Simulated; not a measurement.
How long does HSE06 take for GaAl15As16?

The system is a periodic cell of composition GaAl15As16. A run at the HSE06 level (64 atoms, 1×1×1 k mesh) took 20 s, on one NVIDIA GB200 GPU and 8 threads of an Arm Neoverse V2.

Cell: 64 atoms, edges of 11.348 Å, angles of 90°, 22.83 Å³ per atom. Single point with forces, populations and analysis of states, run with an electronic-structure code. Settings: plane waves to 420 eV with PAW; a 1×1×1 k mesh; no spin polarisation. HSE06 took 20 s on one NVIDIA GB200 GPU and 8 threads of an Arm Neoverse V2. Result: gap 2.09 eV, largest force 0.066 eV/Å.

Starting cell: 64 atoms, edges of 11.347 Å, angles of 90°, 22.82 Å³ per atom. Relaxation of the atoms and part of the cell, run with an electronic-structure code. Further output: populations. Settings: plane waves to 420 eV with PAW; a 1×1×1 shifted k mesh; no spin polarisation; symmetry off. PBEsol took 4.5 s on one NVIDIA GB200 GPU and 8 threads of an Arm Neoverse V2. Result: relaxed volume 22.83 Å³/atom, gap 1.93 eV.

The HSE06 run was launched with:
    dft run in.yaml --threads 8 --pin off --max-ram 118750MiB --runs-dir r --events-out ev --progress --plain --backend cuda --devices 0, --max-vram 170GiB

Each time is the wall time of a single run on a host shared with other jobs, which makes it rough. Other jobs may have used the GPU too. The times of the program are those of a development build of December 2026. Gaps are read on the k mesh, which can miss the band edges. The results hold for the settings shown, and need not be converged.
